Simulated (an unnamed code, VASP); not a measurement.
The cost of calculations on BaPdO2

The system is a crystal of composition BaPdO2. A relaxation of cell and atoms at the r²SCAN+rVV10 level (8 atoms, 6×6×6 k mesh) took 1.7 h in VASP, with 1 MPI rank on an Intel Xeon.

Starting cell: 8 atoms, space group I4_1/amd, edges of 5.917 Å, angles of 128.4°, 128.4° and 76°, 15.47 Å³ per atom. Relaxation of cell and atoms, run with VASP 6.6.1. Settings: plane waves to 660 eV with PAW (Ba_sv, O, Pd); a 6×6×6 k mesh; no spin polarisation. r²SCAN+rVV10 took 1.7 h with 1 MPI rank on an Intel Xeon. Result: relaxed volume 16.08 Å³/atom, no gap.

The time of r²SCAN+rVV10 includes a first relaxation with PBE, which took 20 min.

Starting cell: 8 atoms, space group I4_1/amd, edges of 6.400 Å, angles of 132.8°, 132.8° and 68.9°, 17.29 Å³ per atom. Relaxation of cell and atoms, computed with the unnamed code. Further output: fields on a grid. Settings: plane waves to 420 eV with PAW; a 6×6×6 k mesh; no spin polarisation; PBEsol. Result: relaxed volume 15.47 Å³/atom, no gap.

Each step of the r²SCAN+rVV10 run was launched with:
    mpirun -np 1 vasp_std > vasp.out

Each time is the wall time of a single run on a host shared with other jobs, which makes it rough. The unnamed code was a development build of December 2026. Results belong to these settings; their convergence is not shown here.
